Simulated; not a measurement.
# How long does r²SCAN take for C2H2AlP?

C2H2AlP (SMILES C#C[PH][Al]) has 6 atoms, and is taken here as neutral and with spin multiplicity 1. A run at the r²SCAN-D4/def2-SVP level (74 basis functions) finished in 2.2 s, on 1 thread of an Arm Neoverse V1. Every run below took under ten seconds.

Neighbour distances include: Al–P 2.39 Å, C–P 1.77 Å, C–C 1.21 Å, P–H 1.42 Å. Single points, computed with an electronic-structure code. Each one ran with 1 thread of an Arm Neoverse V1.
- r²SCAN-D4 (def2-SVP, 74 functions; no search from other starts): 2.2 s; energy −660.76121 hartree
- HF (STO-3G, 30 functions): 0.16 s; energy −651.76801 hartree

No cost ratio is given, since the runs differ in settings.

The r²SCAN-D4/def2-SVP run was launched with `dft run input.yaml --threads 1 --pin off --max-ram 2610MiB --events-out events.jsonl --progress --plain --runs-dir runs`.

Each time is the wall time of a single run on a shared host, where other jobs can slow it. The times of the program are those of a development build of December 2026. Unless noted, its times include a search for a lower state from other starts. The results hold for the settings shown, and need not be converged.
